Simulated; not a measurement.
# PHS2 at 13 levels of theory: results, times and hardware

PHS2 has 4 atoms, and is taken here as neutral and with spin multiplicity 1. A run at the CCSDT(Q)/cc-pVDZ level (59 basis functions) needed 28 s, on 1 thread of an Arm Neoverse V2. Every run below took under a minute.

Neighbour distances: P–S 1.91 to 2.09 Å, S–H 1.35 Å. Single points, run with an electronic-structure code. Hardware for each run: 1 thread of an Arm Neoverse V2.

| Method | Basis | Energy (hartree) | Correlation energy (hartree) | Wall time | Notes |
| --- | --- | --- | --- | --- | --- |
| PBE | cc-pVDZ (59 functions) | −1137.87057 | – | 3.8 s | unrestricted |
| revPBE | cc-pVDZ (59 functions) | −1138.16039 | – | 3.7 s | unrestricted |
| r²SCAN | cc-pVDZ (59 functions) | −1138.28637 | – | 6.0 s | unrestricted |
| HF | cc-pVDZ (59 functions) | −1136.39954 | – | 3.0 s | unrestricted |
| B3LYP | cc-pVDZ (59 functions) | −1138.41219 | – | 3.5 s | unrestricted |
| PBE0 | cc-pVDZ (59 functions) | −1137.95748 | – | 4.1 s | unrestricted |
| ωB97M-V | cc-pVDZ (59 functions) | −1138.30066 | – | 16 s | unrestricted |
| B2PLYP | cc-pVDZ (59 functions) | −1137.95156 | – | 6.0 s | 15 frozen orbitals; unrestricted |
| MP2 | cc-pVDZ (59 functions) | −1136.76814 | −0.36860 | 3.7 s | 15 frozen orbitals; unrestricted; also forces |
| RPA@PBE | cc-pVDZ (59 functions) | −1136.99170 | −0.62377 | 6.0 s | 15 frozen orbitals; unrestricted |
| CCSD(T) | cc-pVDZ (59 functions) | −1136.82542 | −0.42616 | 1.5 s | 15 frozen orbitals |
| CCSDT | STO-3G (28 functions) | −1123.94769 | −0.11863 | 2.3 s | 15 frozen orbitals; unrestricted |
| CCSDT(Q) | cc-pVDZ (59 functions) | −1136.82829 | −0.42902 | 28 s | 15 frozen orbitals |

No ratio to PBE/cc-pVDZ is drawn for the higher levels, because of different settings or searches for a lower state. ⟨S²⟩ of the unrestricted determinant reaches 0.61, against 0.00 for a pure spin state. CCSDT(Q)/cc-pVDZ lies 2.87 millihartree below CCSD(T)/cc-pVDZ. The T1 diagnostic reaches 0.082, so coupled cluster is less dependable here than usual.

The CCSDT(Q)/cc-pVDZ run was launched with `dft run in.yaml --threads 1 --pin off --events-out ev --progress --plain --max-ram 2393MiB`.

Each time is the wall time of a single run on a host shared with other jobs, which makes it rough. The program was a development build of December 2026, and later builds may differ in speed. Unless noted, its times include a search for a lower state from other starts. The results hold for the settings shown, and need not be converged.
